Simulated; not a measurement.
# CdTeO3: results and run times by method

The system is a crystal of composition CdTeO3. A run at the r²SCAN level (10 atoms, 6×6×6 k mesh) needed 32 s, on 1 thread of an Intel Xeon Platinum 8488C (Sapphire Rapids). Every run below took under five minutes.

Cell: 10 atoms, space group R3c, edges of 6.492 Å, angles of 51.6°, 15.51 Å³ per atom. Single points with forces and stress, run with an electronic-structure code. Settings: a 6×6×6 k mesh; no spin polarisation. Each run used 1 thread of an Intel Xeon Platinum 8488C (Sapphire Rapids).

| Method | Basis | Gap (eV) | Pressure (GPa) | Largest force (eV/Å) | Wall time | Notes |
| --- | --- | --- | --- | --- | --- | --- |
| PBE | PAW, 420 eV | 1.26 | 0.0 | 0.006 | 3.3 min | also bands on a path, DOS, Bader charges, populations and fields on a grid |
| r²SCAN | PAW, 500 eV | 1.58 | −4.5 | 0.708 | 32 s |  |

No ratio is drawn from the two times, since the runs differ in settings.

Starting cell: 10 atoms, space group R3c, edges of 6.351 Å, angles of 52°, 14.70 Å³ per atom. Relaxation of cell and atoms, run with an electronic-structure code. Settings: plane waves to 500 eV with PAW; a 6×6×6 k mesh; no spin polarisation. r²SCAN+rVV10 took 2.6 min on 4 threads of an Arm Neoverse V1. Result: relaxed volume 14.82 Å³/atom, gap 1.69 eV.

The r²SCAN run was launched with `dft run input.yaml --threads 1 --pin off --max-ram 2560MiB --backend cpu --events-out ev --progress --plain --runs-dir out`.

Times are wall-clock times, each measured once on a shared host, where other jobs can slow it. The program was a development build of December 2026, and later builds may differ in speed. Gaps are read on the k mesh, which can miss the band edges. The results hold for the settings shown, and need not be converged.
